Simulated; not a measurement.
# The cost of calculations on LaYO3

The system is a crystal of composition LaYO3. A run at the HSE06 level (20 atoms, 4×2×4 k mesh) finished in 3.4 min, on one NVIDIA H100 GPU and 2 threads of an AMD EPYC 7R13 (Zen 3). Every run below took under five minutes.

Cell: 20 atoms, space group Pnma, edges of 6.089, 8.526 and 5.884 Å, angles of 90°, 15.27 Å³ per atom. Single points with forces, stress and bands on a path, run with an electronic-structure code. Settings: no spin polarisation. Each one ran with one NVIDIA H100 GPU and 2 threads of an AMD EPYC 7R13 (Zen 3).

| Method | Basis | k mesh | Gap (eV) | Pressure (GPa) | Largest force (eV/Å) | Wall time |
| --- | --- | --- | --- | --- | --- | --- |
| PBE | PAW, 420 eV | 4×4×4 | 4.39 | 1.8 | 0.060 | 8.8 s |
| r²SCAN | PAW, 500 eV | 4×4×4 | 4.99 | 0.0 | 0.001 | 8.3 s |
| HSE06 | PAW, 420 eV | 4×2×4 | 6.33 | −1.1 | 0.052 | 3.4 min |
| PBE0 | PAW, 420 eV | 4×2×4 | 7.10 | −1.0 | 0.045 | 4.0 min |

No ratio to PBE is drawn for r²SCAN, HSE06 or PBE0, since the runs differ in settings.

Starting cell: 20 atoms, space group Pnma, edges of 6.108, 8.594 and 5.904 Å, angles of 90°, 15.49 Å³ per atom. Relaxations of cell and atoms, computed with an electronic-structure code. Settings: a 4×4×4 k mesh; no spin polarisation.

| Method | Basis | Relaxed volume (Å³/atom) | Gap (eV) | Wall time | Hardware | Notes |
| --- | --- | --- | --- | --- | --- | --- |
| PBE-D3(BJ) | PAW, 420 eV | 15.19 | 4.41 | 90 s | 8 threads, AMD EPYC 7R43 (Zen 3) | also fields on a grid |
| r²SCAN | PAW, 500 eV | 15.27 | 4.99 | 37 s | 1 × NVIDIA H100 + 2 threads, AMD EPYC 7R13 (Zen 3) |  |

No cost ratio is given, since the runs differ in hardware and settings.

Each time is the wall time of a single run on a host shared with other jobs, which makes it rough. Other jobs may have used the GPU too. The times of the program are those of a development build of December 2026. Gaps are read on the k mesh, which can miss the band edges. Results belong to these settings; their convergence is not shown here.
